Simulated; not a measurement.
# What PBE and RPA@PBE cost for Mg3S4

Mg3S4 has 7 atoms, and is taken here with a charge of −1 and with spin multiplicity 2. A run at the RPA@PBE/def2-TZVPD level (289 basis functions) finished in 19 s, on 4 threads of an Arm Neoverse V2, building on an earlier run.

Neighbour distances: S–S 2.23 Å, Mg–S 2.32 to 2.70 Å, Mg–Mg 2.88 to 2.96 Å. Single points, computed with an electronic-structure code. Settings: def2-TZVPD (289 functions); unrestricted; no search from other starts; started from an earlier run. Each one ran with 4 threads of an Arm Neoverse V2.

| Method | Energy (hartree) | Correlation energy (hartree) | Wall time | Notes |
| --- | --- | --- | --- | --- |
| PBE-D4 | −2192.37317 | – | 12 s | also forces |
| B97M-V | −2192.86759 | – | 37 s |  |
| r²SCAN-D4 | −2193.23705 | – | 28 s |  |
| HF | −2189.32540 | – | 73 s |  |
| PBE0-D4 | −2192.54832 | – | 20 s |  |
| MP2 | −2190.60544 | −1.28000 | 16 s | 23 frozen orbitals |
| RPA@PBE | −2191.29356 | −2.05545 | 19 s | 23 frozen orbitals |

No ratio to PBE-D4 is drawn for the higher levels, since the runs differ in settings.

The RPA@PBE run was launched with `dft run in.yaml --threads 4 --pin off --events-out ev --progress --plain --max-ram 4787MiB`.

Times are wall-clock times, each measured once on a host shared with other jobs, which makes it rough. The times of the program are those of a development build of December 2026. The results hold for the settings shown, and need not be converged.
